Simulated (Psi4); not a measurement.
# How long does MP3 take for CHBClN?

CHBClN has 5 atoms, and is taken here with a charge of +1 and with spin multiplicity 2. A run at the MP3/6-311+G** level (102 basis functions) finished in 40 s in Psi4, on 1 thread of an AMD EPYC 7R43 (Zen 3). Every run below took under five minutes.

Neighbour distances: B–Cl 1.72 Å, C–N 1.15 Å, B–C 1.53 Å, B–H 1.19 Å. Single points, computed with Psi4 1.11. Settings: unrestricted.
- HF (3-21G, 42 functions): 1.2 s on 1 thread of an Intel Xeon 6975P-C (Granite Rapids); energy −573.81445 hartree
- BHLYP (6-311+G**, 102 functions; also forces): 53 s on 1 thread of an AMD EPYC 7R43 (Zen 3); energy −578.04756 hartree
- HSE06 (6-311+G**, 102 functions; also forces): 50 s on 1 thread of an Intel Xeon 6975P-C (Granite Rapids); energy −577.84973 hartree
- M06-2X (6-311+G**, 102 functions; also forces): 2.2 min on 1 thread of an AMD EPYC 7R43 (Zen 3); energy −578.05057 hartree
- DSD-PBEP86 (6-311+G**, 102 functions; 8 frozen orbitals; density fitting for correlation): 43 s on 1 thread of an AMD EPYC 7R43 (Zen 3); energy −577.53400 hartree
- MP3 (6-311+G**, 102 functions; 8 frozen orbitals): 40 s on 1 thread of an AMD EPYC 7R43 (Zen 3); energy −577.22880 hartree, correlation energy −0.50123 hartree

No ratio to HF/3-21G is drawn for the higher levels, since the runs differ in hardware or settings.

The MP3/6-311+G** run was launched with `psi4 --qcschema chbcln.json -n 1 --memory 1600MB`.

Times are wall-clock times, each measured once on a shared host, where other jobs can slow it. The results hold for the settings shown, and need not be converged.
